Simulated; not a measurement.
How long does PBE0 take for Cs8F8?

Cs8F8 has 16 atoms, and is taken here with a charge of −1 and with spin multiplicity 2. A run at the PBE0-D4/def2-SVP level (304 basis functions) needed 5.6 min, on 4 threads of an Intel Xeon at 2.5 GHz. Every run below took under ten minutes.

Neighbour distances: Cs–Cs 4.15 to 5.69 Å, Cs–F 2.73 to 2.91 Å. Single points, computed with an electronic-structure code. Settings: def2-SVP (304 functions); unrestricted; no search from other starts; core potential. Each run used 4 threads of an Intel Xeon at 2.5 GHz.

Method      Energy (hartree)  Wall time  Notes
PBE-D4      −959.50078        3.0 min    started from an earlier run
PBE0-D4     −959.42107        5.6 min
r²SCANh-D4  −959.83694        7.2 min    started from an earlier run

No ratio to PBE-D4 is drawn for PBE0-D4 or r²SCANh-D4, because of different settings or a start from an earlier run. The highest filled level lies above zero in at least one run, where the extra charge is then held only by the finite basis.

The PBE0-D4 run was launched with:
    dft run in.yaml --threads 4 --pin off --events-out ev --progress --plain --max-ram 6963MiB

Each time is the wall time of a single run on a host shared with other jobs, which makes it rough. The times of the program are those of a development build of December 2026. Results belong to these settings; their convergence is not shown here.
